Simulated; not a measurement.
# Timings for GaSi2HCl: PBE0, CCSD(T) and more

GaSi2HCl has 5 atoms, and is taken here with a charge of −1 and with spin multiplicity 1. A run at the CCSD(T)/def2-SVPD level (121 basis functions) took 17 s, on 2 threads of an Arm Neoverse V2.

Neighbour distances: Ga–Cl 2.28 Å, Ga–Si 2.47 to 2.52 Å, Si–Si 2.17 Å, Ga–H 1.58 Å. Single points, computed with an electronic-structure code. Each run used 2 threads of an Arm Neoverse V2.
- PBE0 (def2-TZVPD, 195 functions; also forces): 9.6 s; energy −2964.09980 hartree, HOMO–LUMO gap 3.26 eV
- MP2 (def2-TZVPPD, 218 functions; 24 frozen orbitals): 11 s; energy −2961.91382 hartree, correlation energy −0.65280 hartree
- CCSD(T) (def2-SVPD, 121 functions; 24 frozen orbitals): 17 s; energy −2961.27860 hartree, correlation energy −0.61080 hartree

No ratio to PBE0/def2-TZVPD is drawn for MP2/def2-TZVPPD or CCSD(T)/def2-SVPD, since the runs differ in settings.

The CCSD(T)/def2-SVPD run was launched with `dft run input.yaml --threads 2 --pin off --max-ram 4350MiB --events-out events.jsonl --progress --plain --runs-dir runs`.

Each time is the wall time of a single run on a host shared with other jobs, which makes it rough. The program was a development build of December 2026, and later builds may differ in speed. Unless noted, its times include a search for a lower state from other starts. The results hold for the settings shown, and need not be converged.
